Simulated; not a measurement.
# The cost of calculations on Sn3F4

Sn3F4 has 7 atoms, and is taken here with a charge of +1 and with spin multiplicity 2. A run at the CCSD(T)/def2-SVP level (134 basis functions) took 4.1 min, on 4 threads of an Arm Neoverse V1, building on an earlier run. Every run below took under five minutes.

Neighbour distances: Sn–Sn 3.37 to 3.43 Å, Sn–F 2.10 to 2.23 Å. Single points, computed with an electronic-structure code. Settings: unrestricted; no search from other starts; core potential; started from an earlier run. Each one ran with 4 threads of an Arm Neoverse V1.

| Method | Basis | Energy (hartree) | Correlation energy (hartree) | Wall time | Notes |
| --- | --- | --- | --- | --- | --- |
| PBE-D4 | def2-TZVP (274 functions) | −1042.12272 | – | 8.0 s | also forces |
| r²SCAN-D4 | def2-TZVP (274 functions) | −1042.56929 | – | 20 s |  |
| HSE06-D4 | def2-TZVP (274 functions) | −1042.09801 | – | 22 s |  |
| PBE0-D4 | def2-TZVP (274 functions) | −1042.11851 | – | 22 s |  |
| ωB97M-V | def2-TZVP (274 functions) | −1042.25363 | – | 46 s |  |
| B2PLYP | def2-TZVP (274 functions) | −1041.65300 | – | 28 s | 16 frozen orbitals |
| MP2 | def2-TZVP (274 functions) | −1039.91325 | −1.89981 | 23 s | 16 frozen orbitals |
| CCSD(T) | def2-SVP (134 functions) | −1038.54512 | −1.05077 | 4.1 min | 16 frozen orbitals |

No ratio to PBE-D4/def2-TZVP is drawn for the higher levels, since the runs differ in settings.

The CCSD(T)/def2-SVP run was launched with `dft run in.yaml --threads 4 --pin off --events-out ev --progress --plain --max-ram 8704MiB`.

Each time is the wall time of a single run on a host shared with other jobs, which makes it rough. The program was a development build of December 2026, and later builds may differ in speed. Results belong to these settings; their convergence is not shown here.
